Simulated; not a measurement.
# How long does CCSD(T) take for C5H5BrClF?

C5H5BrClF (SMILES FC1(Br)C=C(Cl)CC1) has 13 atoms, and is taken here as neutral and with spin multiplicity 1. A run at the CCSD(T)/def2-SVP level (159 basis functions) finished in 70 s, on 4 threads of an Arm Neoverse V1.

Neighbour distances include: C–Br 2.02 Å, C–Cl 1.73 Å, C–F 1.36 Å, C–C 1.34 to 1.54 Å. Single points, run with an electronic-structure code. Each run used 4 threads of an Arm Neoverse V1.

| Method | Basis | Energy (hartree) | Correlation energy (hartree) | HOMO–LUMO gap (eV) | Dipole (D) | Wall time | Notes |
| --- | --- | --- | --- | --- | --- | --- | --- |
| PBE0 | def2-SVPD (231 functions) | −3326.31280 | – | 6.23 | 2.28 | 9.0 s | also forces |
| MP2 | def2-TZVPP (346 functions) | −3325.23404 | −1.52501 | – | – | 15 s | 20 frozen orbitals |
| CCSD(T) | def2-SVP (159 functions) | −3324.20553 | −1.31029 | – | – | 70 s | 20 frozen orbitals |

No ratio to PBE0/def2-SVPD is drawn for MP2/def2-TZVPP or CCSD(T)/def2-SVP, since the runs differ in settings.

Another geometry was used too. Neighbour distances include: C–Br 2.01 Å, C–Cl 1.70 Å, C–F 1.36 Å, C–C 1.33 to 1.53 Å. Single point, run with an electronic-structure code. Settings: def2-SVP (159 functions); no search from other starts. r²SCAN-D4 took 2.6 s on 4 threads of an Arm Neoverse V1. Result: energy −3326.86154 hartree.

The CCSD(T)/def2-SVP run was launched with `dft run input.yaml --threads 4 --pin off --max-ram 7830MiB --events-out events.jsonl --progress --plain --runs-dir runs`.

Times are wall-clock times, each measured once on a shared host, where other jobs can slow it. The times of the program are those of a development build of December 2026. Unless noted, its times include a search for a lower state from other starts. The results hold for the settings shown, and need not be converged.
